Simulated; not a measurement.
# The cost of calculations on C4H5ClO2Si

C4H5ClO2Si (SMILES O=C1C=C(Cl)C[SiH2]O1) has 13 atoms, and is taken here as neutral and with spin multiplicity 1. A run at the CCSD(T)/def2-SVP level (145 basis functions) took 17 s, on 2 threads of an AMD EPYC 9R45 (Zen 5).

Neighbour distances include: C–Cl 1.75 Å, Si–O 1.69 Å, Si–C 1.89 Å, C–O 1.20 to 1.36 Å. Single points, run with an electronic-structure code. Hardware for each run: 2 threads of an AMD EPYC 9R45 (Zen 5).

| Method | Basis | Energy (hartree) | Correlation energy (hartree) | Wall time | Notes |
| --- | --- | --- | --- | --- | --- |
| MP2 | def2-TZVPP (340 functions) | −1054.12460 | −1.39404 | 7.5 s | 16 frozen orbitals |
| CCSD(T) | def2-SVP (145 functions) | −1053.30825 | −1.19946 | 17 s | 16 frozen orbitals |

No cost ratio is given, since the runs differ in settings.

Another geometry was used too. Neighbour distances include: C–Cl 1.74 Å, Si–O 1.63 Å, Si–C 1.91 Å, C–O 1.20 to 1.34 Å. Single point, run with an electronic-structure code. Settings: def2-SVP (145 functions); no search from other starts. r²SCAN-D4 took 1.6 s on 2 threads of an AMD EPYC 9R45 (Zen 5). Result: energy −1054.93101 hartree.

The CCSD(T)/def2-SVP run was launched with `dft run input.yaml --threads 2 --pin off --max-ram 5220MiB --events-out events.jsonl --progress --plain --runs-dir runs`.

Each time is the wall time of a single run on a host shared with other jobs, which makes it rough. The times of the program are those of a development build of December 2026. Unless noted, its times include a search for a lower state from other starts. Results belong to these settings; their convergence is not shown here.
